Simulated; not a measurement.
# How long does CCSD(T) take for C5H6OS2?

C5H6OS2 (SMILES CC(S)=CSC#CO) has 14 atoms, and is taken here as neutral and with spin multiplicity 1. A run at the CCSD(T)/def2-SVP level (150 basis functions) took 58 s, on 2 threads of an Intel Xeon at 2.7 GHz. Every run below took under a minute.

Neighbour distances include: C–S 1.68 to 1.78 Å, C–O 1.30 Å, C–C 1.22 to 1.50 Å, S–H 1.35 Å. Single points, run with an electronic-structure code. Hardware for each run: 2 threads of an Intel Xeon at 2.7 GHz.

| Method | Basis | Energy (hartree) | Correlation energy (hartree) | Wall time | Notes |
| --- | --- | --- | --- | --- | --- |
| MP2 | def2-TZVPP (354 functions) | −1064.15013 | −1.38128 | 26 s | 16 frozen orbitals |
| CCSD(T) | def2-SVP (150 functions) | −1063.39153 | −1.20934 | 58 s | 16 frozen orbitals |

No cost ratio is given, since the runs differ in settings.

Another geometry was used too. Neighbour distances include: C–S 1.69 to 1.78 Å, C–O 1.30 Å, C–C 1.20 to 1.49 Å, S–H 1.33 Å. Single point, computed with an electronic-structure code. Settings: def2-SVP (150 functions); no search from other starts. r²SCAN-D4 took 2.8 s on 2 threads of an Intel Xeon at 2.7 GHz. Result: energy −1064.98201 hartree, HOMO–LUMO gap 4.30 eV.

The CCSD(T)/def2-SVP run was launched with `dft run input.yaml --threads 2 --pin off --max-ram 5220MiB --events-out events.jsonl --progress --plain --runs-dir runs`.

Each time is the wall time of a single run on a shared host, where other jobs can slow it. The program was a development build of December 2026, and later builds may differ in speed. Unless noted, its times include a search for a lower state from other starts. The results hold for the settings shown, and need not be converged.
